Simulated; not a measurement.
How long does CCSD(T) take for C7H7CoO3?

C7H7CoO3 has 18 atoms, and is taken here as neutral and with spin multiplicity 1. A run at the CCSD(T)/def2-TZVP level (397 basis functions) took 82 s, on one NVIDIA H100 GPU and 2 threads of an AMD EPYC 7R13 (Zen 3), building on an earlier run. Every run below took under five minutes.

Neighbour distances: Co–C 1.77 to 2.09 Å, C–O 1.16 Å, C–C 1.43 to 1.51 Å, C–H 1.10 to 1.11 Å. Single points, run with an electronic-structure code. Settings: no search from other starts.

Method     Basis                        Energy (hartree)  Correlation energy (hartree)  HOMO–LUMO gap (eV)  Dipole (D)  Wall time  Hardware                                            Notes
LDA        def2-TZVP (397 functions)    −1873.10507       –                             3.10                –           13 s       1 × NVIDIA H100 + 2 threads, AMD EPYC 7R13 (Zen 3)  started from an earlier run
PBE-D4     def2-TZVP (397 functions)    −1878.93223       –                             3.11                –           12 s       1 × NVIDIA H100 + 2 threads, AMD EPYC 7R13 (Zen 3)  started from an earlier run
B97M-V     def2-TZVP (397 functions)    −1879.31969       –                             3.42                –           16 s       1 × NVIDIA H100 + 2 threads, AMD EPYC 7R13 (Zen 3)  started from an earlier run
r²SCAN-D4  def2-TZVP (397 functions)    −1879.43075       –                             3.39                3.05        13 s       1 × NVIDIA H100 + 2 threads, AMD EPYC 7R13 (Zen 3)  started from an earlier run; also forces
HF         6-31G (131 functions)        −1874.49292       –                             11.00               –           3.6 s      2 threads, AMD EPYC 7R13 (Zen 3)
B3LYP-D4   6-31G (131 functions)        −1879.16184       –                             5.11                –           6.0 s      2 threads, AMD EPYC 7R13 (Zen 3)
LC-ωPBE    def2-TZVP (397 functions)    −1879.12562       –                             10.40               –           11 s       1 × NVIDIA H100 + 2 threads, AMD EPYC 7R13 (Zen 3)  started from an earlier run
PBE0       aug-cc-pVDZ (352 functions)  −1878.74488       –                             –                   2.76        9.0 s      1 × NVIDIA H100 + 2 threads, AMD EPYC 7R13 (Zen 3)  also forces
RPA@PBE    def2-TZVP (397 functions)    −1878.75448       −3.85112                      –                   –           10 s       1 × NVIDIA H100 + 2 threads, AMD EPYC 7R13 (Zen 3)  15 frozen orbitals; started from an earlier run
CCSD(T)    def2-TZVP (397 functions)    −1877.81866       −2.69432                      –                   –           82 s       1 × NVIDIA H100 + 2 threads, AMD EPYC 7R13 (Zen 3)  15 frozen orbitals; started from an earlier run

At the same numerical settings on the same kind of machine, B3LYP-D4/6-31G took about 1.7 times as long as HF/6-31G. No ratio to HF/6-31G is drawn for the other higher levels, since the runs differ in hardware and settings. The T1 diagnostic reaches 0.051, so coupled cluster is less dependable here than usual.

The CCSD(T)/def2-TZVP run was launched with:
    dft run in.yaml --threads 2 --pin off --events-out ev --progress --plain --max-ram 32768MiB --backend cuda --devices 0, --max-vram 18GiB

Times are wall-clock times, each measured once on a host shared with other jobs, which makes it rough. Other jobs may have used the GPU too. The times of the program are those of a development build of December 2026. Results belong to these settings; their convergence is not shown here.
